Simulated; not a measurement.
# Si12O24Cl at 3 levels of theory: results, times and hardware

The system is a supercell of composition Si12O24Cl. A run at the HSE06 level (37 atoms, 1×1×1 shifted k mesh) needed 40 s, on 8 threads of an Intel Xeon Platinum 8488C (Sapphire Rapids), building on an earlier run. Every run below took under a minute.

Cell: 37 atoms, edges of 7.454, 7.454 and 10.042 Å, angles of 70.3°, 70.3° and 71.4°, 13.00 Å³ per atom. Single points with forces, run with an electronic-structure code. Settings: a 1×1×1 shifted k mesh; spin-polarised; total moment held. Each one ran with 8 threads of an Intel Xeon Platinum 8488C (Sapphire Rapids).

| Method | Basis | Gap (eV) | Largest force (eV/Å) | Net moment (μB) | Wall time | Notes |
| --- | --- | --- | --- | --- | --- | --- |
| PBE | PAW (an earlier set), 550 eV | 1.12 | 0.028 | 1.00 | 4.6 s |  |
| r²SCAN | PAW (an earlier set), 500 eV | 1.73 | 0.390 | 1.00 | 7.5 s |  |
| HSE06 | PAW (an earlier set), 420 eV | 2.94 | 0.484 | 1.00 | 40 s | started from an earlier run; also populations, field gradients and analysis of states |

No ratio to PBE is drawn for r²SCAN or HSE06, since the runs differ in settings.

The HSE06 run was launched with `dft run input.yaml --threads 8 --pin off --max-ram 19783MiB --backend cpu --events-out ev --progress --plain --runs-dir out`.

Each time is the wall time of a single run on a shared host, where other jobs can slow it. The times of the program are those of a development build of December 2026. With spin, its times can include a search for a lower state. Gaps lie between the cell's highest filled and lowest empty level on the k mesh. The 1×1×1 mesh is coarse, and a denser one would cost more. Results belong to these settings; their convergence is not shown here.
